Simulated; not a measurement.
# C2H9FGeSi: results and run times by method

C2H9FGeSi (SMILES C[SiH](F)[CH2][GeH3]) has 14 atoms, and is taken here as neutral and with spin multiplicity 1. A run at the CCSD(T)/def2-SVP level (137 basis functions) took 65 s, on 2 threads of an Intel Xeon at 2.5 GHz (Skylake/Cascade Lake).

Neighbour distances include: Ge–C 1.96 Å, Si–F 1.64 Å, Si–C 1.86 Å, Ge–H 1.54 Å. Single points, run with an electronic-structure code. Each run used 2 threads of an Intel Xeon at 2.5 GHz (Skylake/Cascade Lake).
- MP2 (def2-TZVPP, 309 functions; 17 frozen orbitals): 32 s; energy −2545.88289 hartree, correlation energy −0.99517 hartree
- CCSD(T) (def2-SVP, 137 functions; 17 frozen orbitals): 65 s; energy −2545.18383 hartree, correlation energy −0.88504 hartree

No ratio is drawn from the two times, since the runs differ in settings.

Another geometry was used too. Neighbour distances include: Ge–C 1.96 Å, Si–F 1.62 Å, Si–C 1.89 Å, Ge–H 1.50 Å. Single point, computed with an electronic-structure code. Settings: def2-SVP (137 functions); no search from other starts. r²SCAN-D4 took 8.8 s on 2 threads of an Intel Xeon at 2.5 GHz (Skylake/Cascade Lake). Result: energy −2547.42200 hartree, HOMO–LUMO gap 7.82 eV.

The CCSD(T)/def2-SVP run was launched with `dft run input.yaml --threads 2 --pin off --max-ram 5220MiB --events-out events.jsonl --progress --plain --runs-dir runs`.

Times are wall-clock times, each measured once on a shared host, where other jobs can slow it. The times of the program are those of a development build of December 2026. Unless noted, its times include a search for a lower state from other starts. The results hold for the settings shown, and need not be converged.
